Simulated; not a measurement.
# Timings for BSi2HS: r²SCAN and CCSD(T)

BSi2HS (SMILES B1[Si]2=[Si]1S2) has 5 atoms, and is taken here as neutral and with spin multiplicity 3, which need not be its ground state. A run at the CCSD(T)/def2-TZVP level (148 basis functions) finished in 26 s, on 1 thread of an Intel Xeon 6975P-C (Granite Rapids). Every run below took under a minute.

Neighbour distances: Si–S 2.17 Å, Si–Si 2.66 Å, B–Si 1.98 Å, B–H 1.19 Å. Single point, run with an electronic-structure code. Settings: def2-TZVP (148 functions); unrestricted. CCSD(T) (16 frozen orbitals) took 26 s on 1 thread of an Intel Xeon 6975P-C (Granite Rapids). Result: energy −1001.16153 hartree, correlation energy −0.52121 hartree.

Another geometry was used too. Neighbour distances: Si–S 2.22 to 2.23 Å, Si–Si 2.62 Å, B–Si 1.88 Å, B–H 1.17 Å. Single point, computed with an electronic-structure code. Settings: def2-SVP (73 functions); unrestricted; no search from other starts. r²SCAN-D4 took 2.4 s on 1 thread of an Intel Xeon 6975P-C (Granite Rapids). Result: energy −1002.14362 hartree.

The CCSD(T)/def2-TZVP run was launched with `dft run input.yaml --threads 1 --pin off --max-ram 2610MiB --events-out events.jsonl --progress --plain --runs-dir runs`.

Each time is the wall time of a single run on a host shared with other jobs, which makes it rough. The times of the program are those of a development build of December 2026. Unless noted, its times include a search for a lower state from other starts. Results belong to these settings; their convergence is not shown here.
